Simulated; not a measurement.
Ag3: results and run times by method

Ag3 has 3 atoms, and is taken here with a charge of −1 and with spin multiplicity 3, which need not be its ground state. A run at the CCSD(T)/def2-TZVPD level (120 basis functions) took 74 s, on 4 threads of an Arm Neoverse V2, building on an earlier run. Every run below took under five minutes.

Neighbour distances: Ag–Ag 2.77 Å. Single points, computed with an electronic-structure code. Settings: unrestricted; no search from other starts. Each one ran with 4 threads of an Arm Neoverse V2.

Method      Basis                       Energy (hartree)  Correlation energy (hartree)  Wall time  Notes
PBE-D4      def2-TZVPD (120 functions)  −441.10814        –                             2.1 s      core potential; started from an earlier run
r²SCAN-D4   def2-TZVPD (120 functions)  −441.21022        –                             5.5 s      core potential; started from an earlier run
HF          STO-3G (81 functions)       −15439.67495      –                             32 s
B3LYP-D4    def2-TZVPD (120 functions)  −441.22861        –                             2.6 s      core potential; started from an earlier run
HSE06-D4    def2-TZVPD (120 functions)  −441.03642        –                             3.7 s      core potential; started from an earlier run
r²SCANh-D4  def2-TZVPD (120 functions)  −441.15784        –                             6.0 s      core potential; started from an earlier run
B2PLYP      def2-TZVPD (120 functions)  −440.61162        –                             5.5 s      no frozen orbitals; core potential; started from an earlier run
RPA@PBE     def2-TZVPD (120 functions)  −440.22566        −1.90625                      4.6 s      no frozen orbitals; core potential; started from an earlier run
CCSD(T)     def2-TZVPD (120 functions)  −439.80612        −1.41214                      74 s       no frozen orbitals; core potential; started from an earlier run

No ratio to PBE-D4/def2-TZVPD is drawn for the higher levels, because of different settings or a start from an earlier run. The highest filled level lies above zero in at least one run, where the extra charge is then held only by the finite basis. ⟨S²⟩ of the unrestricted determinant reaches 3.79, against 2.00 for a pure spin state.

The CCSD(T)/def2-TZVPD run was launched with:
    dft run in.yaml --threads 4 --pin off --events-out ev --progress --plain --max-ram 3916MiB

Each time is the wall time of a single run on a shared host, where other jobs can slow it. The program was a development build of December 2026, and later builds may differ in speed. The results hold for the settings shown, and need not be converged.
